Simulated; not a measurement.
# What LC-ωPBE and PBE0 cost for Ta2B2

Ta2B2 has 4 atoms, and is taken here as neutral and with spin multiplicity 3, which need not be its ground state. A geometry optimisation at the PBE0-D4/def2-TZVP level (142 basis functions) finished in 65 s, on 4 threads of an Arm Neoverse V2.

Neighbour distances at the start: Ta–Ta 2.52 Å, Ta–B 2.04 Å. Geometry optimisation, computed with an electronic-structure code. Settings: def2-TZVP (142 functions); unrestricted; no search from other starts; core potential. PBE0-D4 took 65 s on 4 threads of an Arm Neoverse V2. Result: energy −163.40251 hartree, dipole 3.98 D.

The geometry is the same as at the start above. Single point with forces, run with an electronic-structure code. Settings: def2-SVPD (110 functions); restricted open-shell; no search from other starts; core potential. LC-ωPBE took 18 s on 4 threads of an Arm Neoverse V2. Result: energy −163.28600 hartree, dipole 4.05 D.

The PBE0-D4/def2-TZVP run was launched with `dft run in.yaml --threads 4 --pin off --events-out ev --progress --plain --max-ram 3916MiB`.

Times are wall-clock times, each measured once on a host shared with other jobs, which makes it rough. The times of the program are those of a development build of December 2026. Results belong to these settings; their convergence is not shown here.
